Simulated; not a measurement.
# Timings for GeSiNH6F: LDA, CCSD(T) and more

GeSiNH6F (SMILES F[SiH2][NH][GeH3]) has 10 atoms, and is taken here as neutral and with spin multiplicity 1. A run at the CCSD(T)/def2-TZVPP level (236 basis functions) needed 75 s, on 4 threads of an Intel Xeon Platinum 8581C (Emerald Rapids). Every run below took under five minutes.

Neighbour distances include: Ge–N 1.85 Å, Si–F 1.60 Å, Si–N 1.70 Å, Ge–H 1.53 to 1.54 Å. Single points, run with an electronic-structure code. Hardware for each run: 4 threads of an Intel Xeon Platinum 8581C (Emerald Rapids).

| Method | Basis | Energy (hartree) | Correlation energy (hartree) | HOMO–LUMO gap (eV) | Dipole (D) | Wall time | Notes |
| --- | --- | --- | --- | --- | --- | --- | --- |
| LDA | def2-TZVPP (236 functions) | −2519.42594 | – | 5.67 | – | 0.95 s |  |
| revPBE-D4 | def2-TZVPP (236 functions) | −2524.61299 | – | 5.84 | – | 1.2 s |  |
| B97M-V | def2-TZVPP (236 functions) | −2524.37110 | – | 6.37 | – | 4.1 s |  |
| r²SCAN-D4 | def2-TZVPP (236 functions) | −2524.76889 | – | 6.47 | 1.97 | 2.7 s | also forces |
| HSE06-D4 | def2-TZVPP (236 functions) | −2524.31828 | – | 7.21 | – | 2.3 s |  |
| PBE0-D4 | def2-TZVPP (236 functions) | −2524.33220 | – | 7.99 | – | 2.0 s |  |
| r²SCAN0-D4 | def2-TZVPP (236 functions) | −2524.72787 | – | 8.44 | – | 3.0 s |  |
| PBE-QIDH | def2-TZVPP (236 functions) | −2523.90270 | – | – | – | 4.2 s | 16 frozen orbitals |
| MP2 | def2-QZVPP (453 functions) | −2523.09213 | −1.16131 | – | – | 15 s | 16 frozen orbitals |
| RPA@PBE | def2-TZVPP (236 functions) | −2523.17439 | −1.37424 | – | – | 3.3 s | 16 frozen orbitals |
| CCSD(T) | def2-TZVPP (236 functions) | −2522.78006 | −0.90902 | – | – | 75 s | 16 frozen orbitals |

At the same numerical settings on the same kind of machine, PBE-QIDH/def2-TZVPP took about 3.3 times as long as revPBE-D4/def2-TZVPP, RPA@PBE/def2-TZVPP about 2.6 times and CCSD(T)/def2-TZVPP about 60 times. No ratio to revPBE-D4/def2-TZVPP is drawn for r²SCAN-D4/def2-TZVPP or MP2/def2-QZVPP, since the runs differ in settings.

The CCSD(T)/def2-TZVPP run was launched with `dft run in.yaml --threads 4 --pin off --events-out ev --progress --plain --max-ram 10444MiB`.

Each time is the wall time of a single run on a host shared with other jobs, which makes it rough. The times of the program are those of a development build of December 2026. Unless noted, its times include a search for a lower state from other starts. The results hold for the settings shown, and need not be converged.
